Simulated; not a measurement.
C2H3FSi at 6 levels of theory: results, times and hardware

C2H3FSi has 7 atoms, and is taken here as neutral and with spin multiplicity 1. A run at the CCSD(T)/def2-TZVPP level (177 basis functions) took 45 s, on 2 threads of an Arm Neoverse V1. Every run below took under a minute.

Neighbour distances: Si–C 1.69 Å, C–C 1.26 Å, Si–H 1.48 Å, F–H 0.96 Å. No bond of normal length joins HF and C2H2Si, which come within 1.76 Å. Single points, computed with an electronic-structure code. Settings: def2-TZVPP (177 functions). Each run used 2 threads of an Arm Neoverse V1.

Method     Energy (hartree)  Correlation energy (hartree)  HOMO–LUMO gap (eV)  Wall time  Notes
PBE-D4     −466.92722        –                             –                   1.6 s
r²SCAN-D4  −467.15116        –                             –                   3.0 s
B3LYP-D4   −467.30704        –                             –                   2.0 s
PBE0-D4    −466.95281        –                             4.25                2.0 s
ωB97M-V    −467.19121        –                             –                   7.5 s
CCSD(T)    −466.50345        −0.72456                      –                   45 s       8 frozen orbitals

At the same numerical settings on the same kind of machine, r²SCAN-D4 took about 1.9 times as long as PBE-D4, ωB97M-V about 4.8 times and CCSD(T) about 29 times.

The CCSD(T) run was launched with:
    dft run in.yaml --threads 2 --pin off --events-out ev --progress --plain --max-ram 4352MiB

Each time is the wall time of a single run on a shared host, where other jobs can slow it. The times of the program are those of a development build of December 2026. Unless noted, its times include a search for a lower state from other starts. The results hold for the settings shown, and need not be converged.
